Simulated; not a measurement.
# How long does CCSD(T) take for C3H4F3NO?

C3H4F3NO (SMILES NC(=O)CC(F)(F)F) has 12 atoms, and is taken here as neutral and with spin multiplicity 1. A run at the CCSD(T)/def2-SVP level (132 basis functions) took 32 s, on 4 threads of an Arm Neoverse V1. Every run below took under a minute.

Neighbour distances include: C–F 1.33 to 1.35 Å, C–O 1.21 Å, C–N 1.35 Å, C–C 1.51 to 1.53 Å. Single points, computed with an electronic-structure code. Each one ran with 4 threads of an Arm Neoverse V1.
- MP2 (def2-TZVPP, 304 functions; 8 frozen orbitals): 7.5 s; energy −545.49387 hartree, correlation energy −1.65953 hartree
- CCSD(T) (def2-SVP, 132 functions; 8 frozen orbitals): 32 s; energy −544.53435 hartree, correlation energy −1.36013 hartree

No cost ratio is given, since the runs differ in settings.

Another geometry was used too. Neighbour distances include: C–F 1.33 to 1.35 Å, C–O 1.20 Å, C–N 1.35 Å, C–C 1.51 to 1.54 Å. Single point, computed with an electronic-structure code. Settings: def2-SVP (132 functions); no search from other starts. r²SCAN-D4 took 1.7 s on 4 threads of an Arm Neoverse V1. Result: energy −545.60047 hartree.

The CCSD(T)/def2-SVP run was launched with `dft run input.yaml --threads 4 --pin off --max-ram 7830MiB --events-out events.jsonl --progress --plain --runs-dir runs`.

Each time is the wall time of a single run on a shared host, where other jobs can slow it. The program was a development build of December 2026, and later builds may differ in speed. Unless noted, its times include a search for a lower state from other starts. The results hold for the settings shown, and need not be converged.
